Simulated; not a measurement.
# Timings for MgSiNH3: PBE, CCSD(T) and more

MgSiNH3 (SMILES [NH]1[Mg][SiH2]1) has 6 atoms, and is taken here as neutral and with spin multiplicity 1. A run at the CCSD(T)/def2-TZVPP level (147 basis functions) needed 26 s, on 2 threads of an Intel Xeon Platinum 8259CL (Cascade Lake).

Neighbour distances include: Mg–Si 2.43 Å, Si–N 1.73 Å, Mg–N 1.92 Å, Si–H 1.50 Å. Single points, computed with an electronic-structure code. Settings: def2-TZVPP (147 functions). Hardware for each run: 2 threads of an Intel Xeon Platinum 8259CL (Cascade Lake).

| Method | Energy (hartree) | Correlation energy (hartree) | HOMO–LUMO gap (eV) | Wall time | Notes |
| --- | --- | --- | --- | --- | --- |
| PBE-D4 | −545.78729 | – | – | 2.7 s |  |
| r²SCAN-D4 | −546.03900 | – | – | 4.9 s |  |
| B3LYP-D4 | −546.17348 | – | – | 3.3 s |  |
| PBE0-D4 | −545.83103 | – | 2.65 | 3.4 s |  |
| ωB97M-V | −546.06236 | – | – | 11 s |  |
| CCSD(T) | −545.30914 | −0.58838 | – | 26 s | 7 frozen orbitals |

At the same numerical settings on the same kind of machine, r²SCAN-D4 took about 1.8 times as long as PBE-D4, ωB97M-V about 3.9 times and CCSD(T) about 9.4 times.

The CCSD(T) run was launched with `dft run in.yaml --threads 2 --pin off --events-out ev --progress --plain --max-ram 4352MiB`.

Times are wall-clock times, each measured once on a host shared with other jobs, which makes it rough. The program was a development build of December 2026, and later builds may differ in speed. Unless noted, its times include a search for a lower state from other starts. Results belong to these settings; their convergence is not shown here.
